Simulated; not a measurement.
# BSiH3ClF at 6 levels of theory: results, times and hardware

BSiH3ClF has 7 atoms, and is taken here as neutral and with spin multiplicity 1. A run at the CCSD(T)/def2-TZVPP level (188 basis functions) took 55 s, on 2 threads of an Arm Neoverse V2. Every run below took under a minute.

Neighbour distances include: Si–Cl 2.11 Å, B–Si 1.96 Å, B–F 1.26 Å, Si–H 1.50 Å. No bond of normal length joins BSiHClF and H2, which come within 3.34 Å. Single points, run with an electronic-structure code. Settings: def2-TZVPP (188 functions). Each run used 2 threads of an Arm Neoverse V2.

| Method | Energy (hartree) | Correlation energy (hartree) | HOMO–LUMO gap (eV) | Wall time | Notes |
| --- | --- | --- | --- | --- | --- |
| PBE-D4 | −875.77428 | – | – | 1.9 s |  |
| r²SCAN-D4 | −876.12773 | – | – | 4.1 s |  |
| B3LYP-D4 | −876.29713 | – | – | 2.5 s |  |
| PBE0-D4 | −875.83752 | – | 3.84 | 2.8 s |  |
| ωB97M-V | −876.15555 | – | – | 9.0 s |  |
| CCSD(T) | −875.08764 | −0.73873 | – | 55 s | 12 frozen orbitals |

At the same numerical settings on the same kind of machine, r²SCAN-D4 took about 2.2 times as long as PBE-D4, ωB97M-V about 4.7 times and CCSD(T) about 29 times.

The CCSD(T) run was launched with `dft run in.yaml --threads 2 --pin off --events-out ev --progress --plain --max-ram 4352MiB`.

Each time is the wall time of a single run on a host shared with other jobs, which makes it rough. The times of the program are those of a development build of December 2026. Unless noted, its times include a search for a lower state from other starts. Results belong to these settings; their convergence is not shown here.
